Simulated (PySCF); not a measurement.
# C6H6BFO2 at 2 levels of theory: results, times and hardware

C6H6BFO2 (SMILES OB(O)c1ccc(F)cc1) has 16 atoms, and is taken here as neutral and with spin multiplicity 1. A TDDFT calculation at the B3LYP/def2-SVPD level (257 basis functions) needed 37 s in PySCF, on 1 thread of an Arm Neoverse V2. Every run below took under a minute.

Neighbour distances include: C–F 1.35 Å, B–O 1.36 Å, C–C 1.38 to 1.40 Å, B–C 1.58 Å. TDDFT calculations with polarisability, run with PySCF 2.14.0 (with in-house routines). Settings: def2-SVPD (257 functions); density fitting. Hardware for each run: 1 thread of an Arm Neoverse V2.

| Method | Lowest singlet excitation (eV) | HOMO–LUMO gap (eV) | Wall time | Notes |
| --- | --- | --- | --- | --- |
| B3LYP | 5.23 | 6.04 | 37 s | 1 singlet and 5 triplets |
| PBE0 | 5.33 | 6.45 | 50 s | 6 singlets and 2 triplets |

No cost ratio is given, since the runs differ in settings.

Each time is the wall time of a single run on a shared host, where other jobs can slow it. The results hold for the settings shown, and need not be converged.
